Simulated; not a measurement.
# Timings for C10H19NSi: PBE, CCSD(T) and more

C10H19NSi has 31 atoms, and is taken here as neutral and with spin multiplicity 1. A run at the CCSD(T)/def2-SVP level (267 basis functions) took 19 s, on one NVIDIA H100 GPU and 2 threads of an AMD EPYC 7R13 (Zen 3), building on an earlier run. Every run below took under a minute.

Neighbour distances include: Si–N 1.74 Å, Si–C 1.87 to 1.88 Å, C–N 1.46 Å, C–C 1.34 to 1.53 Å. Single points, computed with an electronic-structure code. Settings: no search from other starts. Each run used one NVIDIA H100 GPU and 2 threads of an AMD EPYC 7R13 (Zen 3).

| Method | Basis | Energy (hartree) | Correlation energy (hartree) | HOMO–LUMO gap (eV) | Dipole (D) | Wall time | Notes |
| --- | --- | --- | --- | --- | --- | --- | --- |
| PBE-D4 | def2-SVP (267 functions) | −735.55429 | – | 3.17 | – | 2.8 s | started from an earlier run |
| r²SCAN-D4 | def2-TZVP (492 functions) | −736.58770 | – | 3.54 | 0.34 | 4.6 s | density fitting; started from an earlier run; also forces |
| HF | 6-31G (150 functions) | −732.84591 | – | 12.51 | – | 2.5 s |  |
| B3LYP-D4 | 6-31G (150 functions) | −736.61857 | – | 5.02 | – | 4.1 s |  |
| PBE0-D4 | def2-SVP (267 functions) | −735.65379 | – | 5.46 | – | 5.0 s | started from an earlier run |
| MP2 | def2-TZVP (492 functions) | −735.21217 | −1.95292 | – | – | 5.5 s | 16 frozen orbitals; started from an earlier run |
| RPA@PBE | def2-TZVP (492 functions) | −736.37508 | −3.23723 | – | – | 9.5 s | 16 frozen orbitals; started from an earlier run |
| CCSD(T) | def2-SVP (267 functions) | −734.51233 | −1.83760 | – | – | 19 s | 16 frozen orbitals; started from an earlier run |

No ratio to PBE-D4/def2-SVP is drawn for the higher levels, because of different settings or a start from an earlier run.

The CCSD(T)/def2-SVP run was launched with `dft run in.yaml --threads 2 --pin off --events-out ev --progress --plain --max-ram 20480MiB --backend cuda --devices 0, --max-vram 18GiB`.

Times are wall-clock times, each measured once on a host shared with other jobs, which makes it rough. Other jobs may have used the GPU too. The program was a development build of December 2026, and later builds may differ in speed. Results belong to these settings; their convergence is not shown here.
